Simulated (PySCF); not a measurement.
# CH2F4SeSi at 5 levels of theory: results, times and hardware

CH2F4SeSi (SMILES FC[Se][Si](F)(F)F) has 9 atoms, and is taken here as neutral and with spin multiplicity 1. An NMR calculation at the B3LYP/pcSseg-1 level (160 basis functions) finished in 18 s in PySCF, on 1 thread of an Arm Neoverse V1.

Neighbour distances include: Si–Se 2.23 Å, C–Se 1.97 Å, Si–F 1.60 Å, C–F 1.35 Å. NMR calculations, computed with PySCF 2.14.0 (with in-house routines). Settings: pcSseg-1 (160 functions); density fitting. Each one ran with 1 thread of an Arm Neoverse V1.

| Method | Mean C shielding (ppm) | Mean H shielding (ppm) | HOMO–LUMO gap (eV) | Wall time |
| --- | --- | --- | --- | --- |
| LDA | 84.5 | 24.58 | 4.88 | 18 s |
| B97-D | 87.5 | 25.32 | 4.98 | 23 s |
| B3LYP | 89.4 | 25.46 | 6.58 | 18 s |
| PBE0 | 97.2 | 25.38 | 7.08 | 19 s |
| WP04 | 80.3 | 25.86 | 6.03 | 18 s |

On like hardware and at like settings, PBE0 took about as long as LDA.

Each time is the wall time of a single run on a host shared with other jobs, which makes it rough. Results belong to these settings; their convergence is not shown here.
